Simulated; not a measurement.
# CH3AlClMg: results and run times by method

CH3AlClMg has 7 atoms, and is taken here with a charge of −1 and with spin multiplicity 1. A run at the r²SCAN-D4/def2-SVPD level (116 basis functions) took 2.0 s, on 2 threads of an Arm Neoverse V2. Every run below took under ten seconds.

Neighbour distances include: Al–Cl 2.11 Å, Mg–Al 2.69 Å, Al–C 1.86 Å, Mg–C 2.34 Å. Single points, run with an electronic-structure code. Each run used 2 threads of an Arm Neoverse V2.
- r²SCAN-D4 (def2-SVPD, 116 functions; no search from other starts): 2.0 s; energy −942.18203 hartree
- HF (STO-3G, 35 functions): 0.10 s; energy −929.55564 hartree

No cost ratio is given, since the runs differ in settings.

The r²SCAN-D4/def2-SVPD run was launched with `dft run input.yaml --threads 2 --pin off --max-ram 4350MiB --events-out events.jsonl --progress --plain --runs-dir runs`.

Each time is the wall time of a single run on a host shared with other jobs, which makes it rough. The program was a development build of December 2026, and later builds may differ in speed. Unless noted, its times include a search for a lower state from other starts. Results belong to these settings; their convergence is not shown here.
